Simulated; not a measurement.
# CH4ClGe: results and run times by method

CH4ClGe (SMILES [CH3][GeH-][Cl]) has 7 atoms, and is taken here with a charge of −1 and with spin multiplicity 3, which need not be its ground state. A run at the PBE0/def2-TZVPD level (173 basis functions) needed 11 s, on 2 threads of an Intel Xeon Platinum 8259CL (Cascade Lake). Every run below took under a minute.

Neighbour distances: Ge–Cl 2.40 Å, Ge–C 2.04 Å, Ge–H 1.61 Å, C–H 1.10 to 1.11 Å. Single point, run with an electronic-structure code. Settings: def2-TZVPD (173 functions); unrestricted. PBE0 took 11 s on 2 threads of an Intel Xeon Platinum 8259CL (Cascade Lake). Result: energy −2577.25214 hartree.

Another geometry was used too. Neighbour distances: Ge–Cl 2.34 Å, Ge–C 2.07 Å, Ge–H 1.76 Å, C–H 1.09 Å. Single point, run with an electronic-structure code. Settings: def2-SVPD (117 functions); unrestricted; no search from other starts. r²SCAN-D4 took 4.2 s on 2 threads of an Intel Xeon Platinum 8259CL (Cascade Lake). Result: energy −2577.19205 hartree.

The highest filled level lies above zero in at least one run, where the extra charge is then held only by the finite basis.

The PBE0/def2-TZVPD run was launched with `dft run input.yaml --threads 2 --pin off --max-ram 4350MiB --events-out events.jsonl --progress --plain --runs-dir runs`.

Times are wall-clock times, each measured once on a host shared with other jobs, which makes it rough. The program was a development build of December 2026, and later builds may differ in speed. Unless noted, its times include a search for a lower state from other starts. The results hold for the settings shown, and need not be converged.
